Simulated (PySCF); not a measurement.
C5H4F2O: results and run times by method

C5H4F2O (SMILES FC1=COC(F)=CC1) has 12 atoms, and is taken here as neutral and with spin multiplicity 1. An NMR calculation at the PBE0/pcSseg-1 level (156 basis functions) took 16 s in PySCF, on 1 thread of an Arm Neoverse V1. Every run below took under a minute.

Neighbour distances: C–F 1.34 to 1.35 Å, C–O 1.35 to 1.37 Å, C–C 1.32 to 1.50 Å, C–H 1.08 to 1.10 Å. NMR calculations with field gradients, run with PySCF 2.14.0 (with in-house routines). Settings: density fitting. Each one ran with 1 thread of an Arm Neoverse V1.

Method   Basis                     Mean C shielding (ppm)  Mean H shielding (ppm)  HOMO–LUMO gap (eV)  Wall time
LC-ωPBE  6-31G (80 functions)      98.1                    28.73                   11.60               15 s
PBE0     pcSseg-1 (156 functions)  74.0                    27.20                   6.59                16 s
ωB97X    MINI (44 functions)       136.8                   26.18                   10.91               5.0 s

No ratio to LC-ωPBE/6-31G is drawn for PBE0/pcSseg-1 or ωB97X/MINI, since the runs differ in settings.

Each time is the wall time of a single run on a shared host, where other jobs can slow it. Results belong to these settings; their convergence is not shown here.
